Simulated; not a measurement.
# How long does PBE0 take for AlGe7O16?

The system is a supercell of composition AlGe7O16. A run at the PBE0 level (24 atoms, 1×1×1 shifted k mesh) finished in 26 s, on 8 threads of an Arm Neoverse V2, building on an earlier run. Every run below took under a minute.

Cell: 24 atoms, edges of 6.347, 6.347 and 5.811 Å, angles of 90°, 9.75 Å³ per atom. Single points with forces, run with an electronic-structure code. Settings: plane waves to 420 eV with PAW (an earlier set); a 1×1×1 shifted k mesh; spin-polarised; total moment held. Each one ran with 8 threads of an Arm Neoverse V2.

| Method | Gap (eV) | Largest force (eV/Å) | Net moment (μB) | Wall time | Notes |
| --- | --- | --- | --- | --- | --- |
| PBE | 0.25 | 0.676 | 1.00 | 1.7 s |  |
| PBE0 | 1.73 | 0.556 | 1.00 | 26 s | started from an earlier run |

No ratio is drawn from the two times, since the runs differ in settings. The gap is 1.48 eV wider with PBE0 than with PBE. At one k point in this cell, the results of PBE0 may be off. The forces show that the atoms are well away from equilibrium.

The PBE0 run was launched with `dft run input.yaml --threads 8 --pin off --max-ram 18841MiB --backend cpu --events-out ev --progress --plain --runs-dir out`.

Times are wall-clock times, each measured once on a shared host, where other jobs can slow it. The times of the program are those of a development build of December 2026. With spin, its times can include a search for a lower state. Gaps lie between the cell's highest filled and lowest empty level on the k mesh. The 1×1×1 mesh is coarse, and a denser one would cost more. Results belong to these settings; their convergence is not shown here.
